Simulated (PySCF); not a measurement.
# What r²SCAN and B3LYP cost for Pb2H4O4

Pb2H4O4 has 10 atoms, and is taken here as neutral and with spin multiplicity 1. A run at the B3LYP level (128 basis functions) took 9.7 s in PySCF, on 2 threads of an Arm Neoverse V1, building on an earlier run. Every run below took under a minute.

Neighbour distances: Pb–O 2.12 to 2.30 Å, O–H 0.96 to 0.97 Å. Single points with forces, computed with PySCF 2.14.0. Settings: Pb def2-SVP with ECP60, O def2-SVP, H def2-SVP (128 functions); density fitting; started from an earlier run. Each run used 2 threads of an Arm Neoverse V1.
- r²SCAN: 14 s; energy −688.96566 hartree, HOMO–LUMO gap 4.35 eV, dipole 3.42 D
- B3LYP: 9.7 s; energy −689.06153 hartree, HOMO–LUMO gap 5.46 eV, dipole 3.54 D
- CAM-B3LYP: 13 s; energy −688.76343 hartree, HOMO–LUMO gap 8.09 eV, dipole 3.67 D
- TPSSh: 14 s; energy −688.80043 hartree, HOMO–LUMO gap 4.85 eV, dipole 3.42 D

No ratio to r²SCAN is drawn for B3LYP, CAM-B3LYP or TPSSh, because of a start from an earlier run.

The B3LYP run was launched with `OMP_NUM_THREADS=2 python run.py`.

Times are wall-clock times, each measured once on a shared host, where other jobs can slow it. Results belong to these settings; their convergence is not shown here.
